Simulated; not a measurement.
# Timings for C4H12N2: LDA, CCSD(T) and more

C4H12N2 (SMILES CC(C)(N)CN) has 18 atoms, and is taken here as neutral and with spin multiplicity 1. A run at the CCSD(T)/def2-TZVPP level (354 basis functions) took 28 s, on one NVIDIA H100 GPU and 2 threads of an AMD EPYC 7R13 (Zen 3).

Neighbour distances: C–N 1.45 to 1.46 Å, C–C 1.52 to 1.54 Å, N–H 1.01 Å, C–H 1.09 to 1.10 Å. Single points, computed with an electronic-structure code. Each run used one NVIDIA H100 GPU and 2 threads of an AMD EPYC 7R13 (Zen 3).

| Method | Basis | Energy (hartree) | Correlation energy (hartree) | HOMO–LUMO gap (eV) | Dipole (D) | Wall time | Notes |
| --- | --- | --- | --- | --- | --- | --- | --- |
| LDA | def2-TZVPP (354 functions) | −266.85302 | – | 5.03 | – | 16 s |  |
| revPBE-D4 | def2-TZVPP (354 functions) | −269.21720 | – | 5.15 | – | 23 s |  |
| B97M-V | def2-TZVPP (354 functions) | −269.24788 | – | 5.68 | – | 23 s |  |
| r²SCAN-D4 | def2-TZVPP (354 functions) | −269.10145 | – | 6.06 | 2.11 | 20 s | also forces |
| HSE06-D4 | def2-TZVPP (354 functions) | −268.93197 | – | 6.57 | – | 19 s |  |
| LC-ωPBE | def2-TZVPP (354 functions) | −269.10475 | – | 12.21 | – | 20 s |  |
| PBE0-D4 | def2-TZVPP (354 functions) | −268.94898 | – | 7.35 | – | 22 s |  |
| B2PLYP | def2-TZVPP (354 functions) | −269.01731 | – | – | – | 21 s | 6 frozen orbitals |
| MP2 | def2-QZVPP (702 functions) | −268.68667 | −1.21710 | – | – | 31 s | 6 frozen orbitals |
| RPA@PBE | def2-TZVPP (354 functions) | −269.27517 | −1.87614 | – | – | 25 s | 6 frozen orbitals |
| CCSD(T) | def2-TZVPP (354 functions) | −268.70221 | −1.24554 | – | – | 28 s | 6 frozen orbitals |

No ratio to LDA/def2-TZVPP is drawn for the higher levels, because of different settings or a GPU on a shared host. A busy host probably lengthened these runs.

The CCSD(T)/def2-TZVPP run was launched with `dft run in.yaml --threads 2 --pin off --events-out ev --progress --plain --max-ram 32768MiB --backend cuda --devices 0, --max-vram 18GiB`.

Each time is the wall time of a single run on a shared host, where other jobs can slow it. Other jobs may have used the GPU too. The times of the program are those of a development build of December 2026. Unless noted, its times include a search for a lower state from other starts. The results hold for the settings shown, and need not be converged.
